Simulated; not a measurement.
# How long does CCSD(T) take for C6H6BN?

C6H6BN has 14 atoms, and is taken here as neutral and with spin multiplicity 1. A run at the CCSD(T)/def2-SVP level (142 basis functions) took 20 s, on 2 threads of an Intel Xeon 6975P-C (Granite Rapids). Every run below took under a minute.

Neighbour distances include: C–N 1.16 Å, C–C 1.41 to 1.45 Å, B–C 1.74 Å, C–H 1.09 Å. Single points, run with an electronic-structure code. Each one ran with 2 threads of an Intel Xeon 6975P-C (Granite Rapids).

| Method | Basis | Energy (hartree) | Correlation energy (hartree) | Wall time | Notes |
| --- | --- | --- | --- | --- | --- |
| MP2 | def2-TZVPP (332 functions) | −311.12058 | −1.24677 | 16 s | 8 frozen orbitals |
| CCSD(T) | def2-SVP (142 functions) | −310.65131 | −1.11996 | 20 s | 8 frozen orbitals |

No cost ratio is given, since the runs differ in settings.

Another geometry was used too. Neighbour distances include: C–N 1.15 Å, C–C 1.40 to 1.46 Å, B–C 1.72 Å, C–H 1.08 Å. Single point, computed with an electronic-structure code. Settings: def2-SVP (142 functions); no search from other starts. r²SCAN-D4 took 1.9 s on 2 threads of an Intel Xeon 6975P-C (Granite Rapids). Result: energy −311.36550 hartree, HOMO–LUMO gap 3.73 eV.

The CCSD(T)/def2-SVP run was launched with `dft run input.yaml --threads 2 --pin off --max-ram 5220MiB --events-out events.jsonl --progress --plain --runs-dir runs`.

Each time is the wall time of a single run on a host shared with other jobs, which makes it rough. The program was a development build of December 2026, and later builds may differ in speed. Unless noted, its times include a search for a lower state from other starts. The results hold for the settings shown, and need not be converged.
